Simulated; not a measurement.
Timings for CrH8O4: PBE, B3LYP and more

CrH8O4 has 13 atoms, and is taken here with a charge of +2 and with spin multiplicity 1. A run at the B3LYP-D4/def2-TZVP level (217 basis functions) needed 4.4 s, on 4 threads of an Intel Xeon 6975P-C (Granite Rapids), building on an earlier run.

Neighbour distances: Cr–O 2.00 Å, O–H 0.98 Å. Single points, computed with an electronic-structure code. Settings: def2-TZVP (217 functions); no search from other starts; started from an earlier run. Each one ran with 4 threads of an Intel Xeon 6975P-C (Granite Rapids).

Method     Energy (hartree)  HOMO–LUMO gap (eV)  Wall time
PBE-D4     −1349.15267       0.14                1.5 s
revPBE-D4  −1349.52027       0.22                1.5 s
r²SCAN-D4  −1349.52707       0.96                6.0 s
B3LYP-D4   −1349.75656       3.67                4.4 s
PBE0-D4    −1349.17385       4.40                5.5 s

No ratio to PBE-D4 is drawn for r²SCAN-D4, B3LYP-D4 or PBE0-D4, because of a start from an earlier run.

The B3LYP-D4 run was launched with:
    dft run in.yaml --threads 4 --pin off --events-out ev --progress --plain --max-ram 8704MiB

Each time is the wall time of a single run on a host shared with other jobs, which makes it rough. The program was a development build of December 2026, and later builds may differ in speed. The results hold for the settings shown, and need not be converged.
